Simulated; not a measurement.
# Si7PO16 at 4 levels of theory: results, times and hardware

The system is a supercell of composition Si7PO16 with a charge of +1 per cell. A run at the HSE06 level (24 atoms, 1×1×1 shifted k mesh) finished in 9.6 s, on 8 threads of an Arm Neoverse V2, building on an earlier run. Every run below took under ten seconds.

Cell: 24 atoms, edges of 8.726, 8.726 and 7.186 Å, angles of 65.7°, 65.7° and 48.6°, 15.27 Å³ per atom. Single points with forces, run with an electronic-structure code. Settings: a 1×1×1 shifted k mesh; no spin polarisation. Hardware for each run: 8 threads of an Arm Neoverse V2.
- LDA (plane waves to 420 eV with PAW (an earlier set)): 1.8 s; gap 5.86 eV, largest force 0.394 eV/Å
- PBE (plane waves to 550 eV with PAW (an earlier set)): 2.3 s; gap 6.04 eV, largest force 0.015 eV/Å
- r²SCAN (plane waves to 500 eV with PAW (an earlier set)): 3.2 s; gap 6.71 eV, largest force 0.374 eV/Å
- HSE06 (plane waves to 420 eV with PAW (an earlier set); started from an earlier run; also populations and analysis of states): 9.6 s; gap 7.88 eV, largest force 0.511 eV/Å

No ratio to PBE is drawn for r²SCAN or HSE06, since the runs differ in settings. The gap is 2.02 eV wider with HSE06 than with LDA.

The HSE06 run was launched with `dft run input.yaml --threads 8 --pin off --max-ram 18841MiB --backend cpu --events-out ev --progress --plain --runs-dir out`.

Each time is the wall time of a single run on a host shared with other jobs, which makes it rough. The times of the program are those of a development build of December 2026. Gaps lie between the cell's highest filled and lowest empty level on the k mesh. The 1×1×1 mesh is coarse, and a denser one would cost more. The results hold for the settings shown, and need not be converged.
